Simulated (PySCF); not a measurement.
# What PBE and PBE0 cost for Si3H8SeO

Si3H8SeO (SMILES [SiH3]O[SiH2][Se][SiH3]) has 13 atoms, and is taken here as neutral and with spin multiplicity 1. A TDDFT calculation at the PBE0/def2-SVPD level (200 basis functions) took 36 s in PySCF, on 1 thread of an Intel Xeon at 2.6 GHz. Every run below took under a minute.

Neighbour distances: Si–Se 2.28 Å, Si–O 1.61 to 1.63 Å, Si–H 1.45 to 1.46 Å. TDDFT calculations with polarisability, run with PySCF 2.14.0 (with in-house routines). Settings: density fitting. Each one ran with 1 thread of an Intel Xeon at 2.6 GHz.
- PBE (6-31G*, 116 functions; 1 singlet and 5 triplets; Tamm–Dancoff; continuum solvent, chloroform): 12 s; lowest singlet excitation 5.08 eV, HOMO–LUMO gap 4.91 eV
- PBE0 (def2-SVPD, 200 functions; 6 singlets and 2 triplets; also fields on a grid): 36 s; lowest singlet excitation 5.36 eV, HOMO–LUMO gap 6.60 eV
- X3LYP (def2-SVPD, 200 functions; 1 singlet; continuum solvent, water): 25 s; lowest singlet excitation 5.37 eV, HOMO–LUMO gap 6.44 eV

No ratio to PBE/6-31G* is drawn for PBE0/def2-SVPD or X3LYP/def2-SVPD, since the runs differ in settings.

Each time is the wall time of a single run on a host shared with other jobs, which makes it rough. Results belong to these settings; their convergence is not shown here.
